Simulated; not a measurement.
# Rb2MgCl4: results and run times by method

The system is a crystal of composition Rb2MgCl4. A run at the HSE06 level (7 atoms, 4×4×4 k mesh) needed 2.7 min, on 4 threads of an Arm Neoverse V1. Every run below took under five minutes.

Cell: 7 atoms, space group I4/mmm, edges of 8.842 Å, angles of 147.2°, 147.2° and 47.1°, 28.90 Å³ per atom. Single points with forces, stress and bands on a path, run with an electronic-structure code. Settings: no spin polarisation. Each run used 4 threads of an Arm Neoverse V1.
- PBE (plane waves to 420 eV with PAW; 8×8×8 mesh): 9.0 s; gap 4.89 eV, pressure 0.9 GPa, largest force 0.053 eV/Å
- r²SCAN (plane waves to 500 eV with PAW; 8×8×8 mesh; also fields on a grid): 20 s; gap 5.64 eV, pressure 0.0 GPa, largest force 0.003 eV/Å
- HSE06 (plane waves to 420 eV with PAW; 4×4×4 mesh; also fields on a grid): 2.7 min; gap 6.24 eV, pressure 0.4 GPa, largest force 0.028 eV/Å
- PBE0 (plane waves to 420 eV with PAW; 4×4×4 mesh; also fields on a grid): 2.6 min; gap 6.98 eV, pressure 0.3 GPa, largest force 0.030 eV/Å

No ratio to PBE is drawn for r²SCAN, HSE06 or PBE0, since the runs differ in settings.

Starting cell: 7 atoms, space group I4/mmm, edges of 8.947 Å, angles of 147.1°, 147.1° and 47.2°, 30.04 Å³ per atom. Relaxation of cell and atoms, computed with an electronic-structure code. Further output: fields on a grid. Settings: plane waves to 500 eV with PAW; a 6×6×6 k mesh; no spin polarisation. r²SCAN took 41 s on 4 threads of an Arm Neoverse V1. Result: relaxed volume 28.90 Å³/atom, gap 5.64 eV.

The HSE06 run was launched with `dft run input.yaml --threads 4 --pin off --max-ram 5529MiB --backend cpu --events-out ev --progress --plain --runs-dir out`.

Each time is the wall time of a single run on a shared host, where other jobs can slow it. The times of the program are those of a development build of December 2026. Gaps are read on the k mesh, which can miss the band edges. The results hold for the settings shown, and need not be converged.
